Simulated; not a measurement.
# What PBE and PBE0 cost for C7H19NV

C7H19NV has 28 atoms, and is taken here with a charge of +1 and with spin multiplicity 1. A run at the PBE0-D4/def2-TZVP level (407 basis functions) finished in 23 s, on 6 threads of an Intel Xeon at 2.5 GHz, building on an earlier run. Every run below took under a minute.

Neighbour distances include: V–N 1.77 Å, V–C 1.97 to 2.83 Å, C–N 1.47 Å, C–C 1.53 Å. Single points, computed with an electronic-structure code. Settings: def2-TZVP (407 functions); no search from other starts; started from an earlier run. Hardware for each run: 6 threads of an Intel Xeon at 2.5 GHz.

| Method | Energy (hartree) | HOMO–LUMO gap (eV) | Wall time |
| --- | --- | --- | --- |
| PBE-D4 | −1276.15694 | 2.02 | 12 s |
| PBE0-D4 | −1276.17951 | 4.52 | 23 s |

No cost ratio is given, because of a start from an earlier run.

The PBE0-D4 run was launched with `dft run in.yaml --threads 6 --pin off --events-out ev --progress --plain --max-ram 7833MiB`.

Each time is the wall time of a single run on a host shared with other jobs, which makes it rough. The times of the program are those of a development build of December 2026. The results hold for the settings shown, and need not be converged.
